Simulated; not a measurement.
# Ca3N2: results and run times by method

The system is a crystal of composition Ca3N2. A relaxation of cell and atoms at the r²SCAN level (10 atoms, 6×6×6 k mesh) took 2.5 min, on 1 thread of an Intel Xeon Platinum 8259CL (Cascade Lake). Every run below took under five minutes.

Starting cell: 10 atoms, space group R-3c, edges of 6.575 Å, angles of 56°, 18.26 Å³ per atom. Relaxations of cell and atoms, computed with an electronic-structure code. Settings: a 6×6×6 k mesh; no spin polarisation.

| Method | Basis | Relaxed volume (Å³/atom) | Gap (eV) | Wall time | Hardware |
| --- | --- | --- | --- | --- | --- |
| PBE | PAW, 420 eV | 18.38 | 0.78 | 86 s | 1 thread, Arm Neoverse V1 |
| r²SCAN | PAW, 500 eV | 18.10 | 1.21 | 2.5 min | 1 thread, Intel Xeon Platinum 8259CL (Cascade Lake) |

No cost ratio is given, since the runs differ in hardware and settings.

The r²SCAN run was launched with `dft run input.yaml --threads 1 --pin off --max-ram 2560MiB --backend cpu --events-out ev --progress --plain --runs-dir out`.

Each time is the wall time of a single run on a host shared with other jobs, which makes it rough. The program was a development build of December 2026, and later builds may differ in speed. Gaps are read on the k mesh, which can miss the band edges. Results belong to these settings; their convergence is not shown here.
